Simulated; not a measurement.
# How long does B3LYP take for GeN2O?

GeN2O (SMILES [O-][N+]1=[N][Ge]1) has 4 atoms, and is taken here as neutral and with spin multiplicity 1. A geometry optimisation at the B3LYP-D4/def2-TZVPP level (141 basis functions) needed 15 s, on 4 threads of an Arm Neoverse N1. Every run below took under a minute.

Neighbour distances at the start: Ge–N 1.94 to 1.97 Å, N–O 1.22 Å, N–N 1.31 Å. Geometry optimisations, run with an electronic-structure code.
- PBE-D4 (def2-SVP, 74 functions): 4.3 s on 2 threads of an Arm Neoverse V1; energy −2260.73793 hartree, dipole 3.55 D
- r²SCAN-D4 (def2-TZVPP, 141 functions): 21 s on 4 threads of an Arm Neoverse N1; energy −2261.60351 hartree, dipole 3.94 D
- HF (def2-SVP, 74 functions): 7.3 s on 2 threads of an Arm Neoverse V1; energy −2258.56422 hartree, dipole 5.26 D
- B3LYP-D4 (def2-TZVPP, 141 functions): 15 s on 4 threads of an Arm Neoverse N1; energy −2261.75024 hartree, dipole 4.47 D
- PBE0-D4 (def2-TZVPP, 141 functions): 15 s on 4 threads of an Intel Xeon Platinum 8259CL (Cascade Lake); energy −2261.24060 hartree, dipole 4.29 D

No ratio to PBE-D4/def2-SVP is drawn for r²SCAN-D4/def2-TZVPP, B3LYP-D4/def2-TZVPP or PBE0-D4/def2-TZVPP, since the runs differ in hardware and settings.

The B3LYP-D4/def2-TZVPP run was launched with `dft run input.yaml --threads 4 --pin off --max-ram 10240MiB --backend cpu --events-out ev --progress --plain --runs-dir out`.

Each time is the wall time of a single run on a shared host, where other jobs can slow it. The times of the program are those of a development build of December 2026. Unless noted, its times include a search for a lower state from other starts. The results hold for the settings shown, and need not be converged.
